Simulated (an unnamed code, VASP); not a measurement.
# How long does HSE06 take for TiMn3?

The system is a crystal of composition TiMn3. A run at the HSE06 level (4 atoms, 5×5×5 k mesh) finished in 2.0 h in VASP, with 4 MPI ranks on an Intel Xeon Platinum 8559C (Emerald Rapids).

Starting cell: 4 atoms, space group Pm-3m, edges of 4.104 Å, angles of 90°, 17.29 Å³ per atom. Relaxation of cell and atoms, run with the unnamed code. Further output: populations. Settings: plane waves to 420 eV with PAW; a 6×6×6 k mesh; spin-polarised; PBEsol. Result: relaxed volume 12.16 Å³/atom, no gap, net moment 5.06 μB.

Another cell: 4 atoms, space group Pm-3m, edges of 3.856 Å, angles of 90°, 14.34 Å³ per atom. Single point with populations and fields on a grid, computed with VASP 6.6.1. Settings: plane waves to 400 eV with PAW (Mn_pv, Ti_sv); a 5×5×5 k mesh; spin-polarised. HSE06 took 2.0 h with 4 MPI ranks on an Intel Xeon Platinum 8559C (Emerald Rapids). Result: no gap, pressure 12.9 GPa, net moment 9.37 μB.

The time of HSE06 includes a first step with PBE, which took 23 s.

Each step of the HSE06 run was launched with `mpirun -np 4 vasp_std > vasp.out`.

Each time is the wall time of a single run on a shared host, where other jobs can slow it. Results belong to these settings; their convergence is not shown here.
